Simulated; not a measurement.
# C2H8Si2 at 4 levels of theory: results, times and hardware

C2H8Si2 (SMILES C[SiH][SiH+]C) has 12 atoms, and is taken here with a charge of +1 and with spin multiplicity 2. A run at the CCSD(T)/def2-SVP level (104 basis functions) took 17 s, on 2 threads of an Arm Neoverse V1. Every run below took under a minute.

Neighbour distances: Si–Si 2.24 Å, Si–C 1.84 Å, Si–H 1.48 Å, C–H 1.10 Å. Single points, run with an electronic-structure code. Settings: unrestricted. Hardware for each run: 2 threads of an Arm Neoverse V1.
- PBE0 (def2-TZVPD, 232 functions; also forces): 13 s; energy −659.41319 hartree
- MP2 (def2-TZVPP, 258 functions; 12 frozen orbitals): 7.8 s; energy −658.59384 hartree, correlation energy −0.55461 hartree
- CCSD(T) (def2-SVP, 104 functions; 12 frozen orbitals): 17 s; energy −658.27388 hartree, correlation energy −0.53045 hartree

No ratio to PBE0/def2-TZVPD is drawn for MP2/def2-TZVPP or CCSD(T)/def2-SVP, since the runs differ in settings.

Another geometry was used too. Neighbour distances: Si–Si 2.26 Å, Si–C 1.89 Å, Si–H 1.46 Å, C–H 1.09 Å. Single point, run with an electronic-structure code. Settings: def2-SVP (104 functions); unrestricted; no search from other starts. r²SCAN-D4 took 3.3 s on 2 threads of an Arm Neoverse V1. Result: energy −659.35850 hartree.

The CCSD(T)/def2-SVP run was launched with `dft run input.yaml --threads 2 --pin off --max-ram 4350MiB --events-out events.jsonl --progress --plain --runs-dir runs`.

Times are wall-clock times, each measured once on a host shared with other jobs, which makes it rough. The program was a development build of December 2026, and later builds may differ in speed. Unless noted, its times include a search for a lower state from other starts. Results belong to these settings; their convergence is not shown here.
